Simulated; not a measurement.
# ScHf7O16: results and run times by method

The system is a supercell of composition ScHf7O16. A run at the HSE06 level (24 atoms, 1×1×1 shifted k mesh) took 38 s, on one NVIDIA H100 GPU and 2 threads of an AMD EPYC 7R13 (Zen 3), building on an earlier run. Every run below took under a minute.

Cell: 24 atoms, edges of 7.192, 7.352 and 7.330 Å, angles of 58.7°, 60.8° and 60.5°, 11.41 Å³ per atom. Single points with forces, computed with an electronic-structure code. Settings: a 1×1×1 shifted k mesh; spin-polarised; total moment held. Each run used one NVIDIA H100 GPU and 2 threads of an AMD EPYC 7R13 (Zen 3).

| Method | Basis | Gap (eV) | Largest force (eV/Å) | Net moment (μB) | Wall time | Notes |
| --- | --- | --- | --- | --- | --- | --- |
| PBE | PAW (an earlier set), 550 eV | 0.15 | 0.020 | 1.00 | 3.6 s |  |
| r²SCAN | PAW (an earlier set), 500 eV | 0.25 | 0.281 | 1.00 | 5.7 s |  |
| HSE06 | PAW (an earlier set), 420 eV | 1.06 | 0.998 | 1.00 | 38 s | started from an earlier run; also populations, field gradients and analysis of states |

No ratio to PBE is drawn for r²SCAN or HSE06, since the runs differ in settings. At one k point in this cell, the results of HSE06 may be off.

Times are wall-clock times, each measured once on a host shared with other jobs, which makes it rough. Other jobs may have used the GPU too. The times of the program are those of a development build of December 2026. With spin, its times can include a search for a lower state. Gaps lie between the cell's highest filled and lowest empty level on the k mesh. The 1×1×1 mesh is coarse, and a denser one would cost more. The results hold for the settings shown, and need not be converged.
